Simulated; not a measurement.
The cost of calculations on CH7AlS

CH7AlS has 10 atoms, and is taken here as neutral and with spin multiplicity 1. A geometry optimisation at the PBE0-D4/def2-SVP level (85 basis functions) finished in 38 s, on 2 threads of an Arm Neoverse V1.

Neighbour distances at the start: Al–C 1.97 Å, S–H 1.35 to 1.38 Å, Al–H 1.59 Å, C–H 1.10 to 1.11 Å. No bond of normal length joins CH5Al and H2S, which come within 2.08 Å. Geometry optimisation, computed with an electronic-structure code. Settings: def2-SVP (85 functions). PBE0-D4 took 38 s on 2 threads of an Arm Neoverse V1. Result: energy −682.39356 hartree, dipole 3.88 D.

Neighbour distances at the start: Al–C 1.97 Å, S–H 1.35 to 1.38 Å, Al–H 1.60 Å, C–H 1.10 Å. No bond of normal length joins CH5Al and H2S, which come within 2.15 Å. Geometry optimisation, run with an electronic-structure code. Settings: 6-31G* (67 functions). r²SCAN-D4 took 45 s on 1 thread of an Arm Neoverse V1. Result: energy −682.80019 hartree, dipole 3.79 D.

The PBE0-D4/def2-SVP run was launched with:
    dft run input.yaml --threads 2 --pin off --max-ram 3072MiB --backend cpu --events-out ev --progress --plain --runs-dir out

Each time is the wall time of a single run on a shared host, where other jobs can slow it. The program was a development build of December 2026, and later builds may differ in speed. Unless noted, its times include a search for a lower state from other starts. Results belong to these settings; their convergence is not shown here.
